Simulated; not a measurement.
# Hf16Si16HO64 at 3 levels of theory: results, times and hardware

The system is a supercell of composition Hf16Si16HO64 with a charge of +1 per cell. A run at the HSE06 level (97 atoms, 1×1×1 k mesh) took 11 s, on one NVIDIA H100 GPU and 4 threads of an AMD EPYC 7R13 (Zen 3), building on an earlier run. Every run below took under a minute.

Cell: 97 atoms, edges of 11.159 Å, angles of 106.9°, 106.9° and 114.8°, 10.96 Å³ per atom. Single points with forces, computed with an electronic-structure code. Settings: a 1×1×1 k mesh; no spin polarisation. Hardware for each run: one NVIDIA H100 GPU and 4 threads of an AMD EPYC 7R13 (Zen 3).
- PBE (plane waves to 420 eV with PAW (an earlier set); started from an earlier run): 1.9 s; gap 5.27 eV, largest force 0.005 eV/Å
- r²SCAN (plane waves to 500 eV with PAW (an earlier set)): 2.7 s; gap 5.81 eV, largest force 0.419 eV/Å
- HSE06 (plane waves to 420 eV with PAW (an earlier set); started from an earlier run; also populations and analysis of states): 11 s; gap 7.08 eV, largest force 0.546 eV/Å

No ratio to PBE is drawn for r²SCAN or HSE06, since the runs differ in settings. The gap is 1.81 eV wider with HSE06 than with PBE.

Each time is the wall time of a single run on a shared host, where other jobs can slow it. Other jobs may have used the GPU too. The times of the program are those of a development build of December 2026. Gaps lie between the cell's highest filled and lowest empty level on the k mesh. The 1×1×1 mesh is coarse, and a denser one would cost more. The results hold for the settings shown, and need not be converged.
